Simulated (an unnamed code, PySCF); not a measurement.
# The cost of calculations on C3H3B

C3H3B (SMILES [BH+]C=C=[CH]) has 7 atoms, and is taken here with a charge of +1 and with spin multiplicity 2.

Neighbour distances: C–C 1.22 to 1.37 Å, B–C 1.43 Å, C–H 1.06 to 1.10 Å, B–H 1.15 Å. Single points, run with the unnamed code. Settings: unrestricted. Each one ran with 1 thread of an AMD EPYC (Zen 3).

| Method | Basis | Energy (hartree) | Wall time | Notes |
| --- | --- | --- | --- | --- |
| r²SCAN-D4 | def2-SVP (71 functions) | −140.31828 | 5.1 s | no search from other starts |
| HF | STO-3G (23 functions) | −137.93511 | 0.47 s |  |

No ratio is drawn from the two times, since the runs differ in settings. ⟨S²⟩ of the unrestricted determinant reaches 1.03, against 0.75 for a pure spin state.

Neighbour distances: C–C 1.22 to 1.37 Å, B–C 1.43 Å, C–H 1.06 to 1.10 Å, B–H 1.15 Å. Single point, computed with PySCF 2.14.0 (with in-house routines). Settings: def2-TZVP (142 functions); unrestricted; density fitting; M06-2X. Result: energy −140.50304 hartree.

The r²SCAN-D4/def2-SVP run was launched with `dft run input.yaml --threads 1 --pin off --max-ram 2610MiB --events-out events.jsonl --progress --plain --runs-dir runs`.

Times are wall-clock times, each measured once on a shared host, where other jobs can slow it. The times of the unnamed code are those of a development build of December 2026. Unless noted, its times include a search for a lower state from other starts. The results hold for the settings shown, and need not be converged.
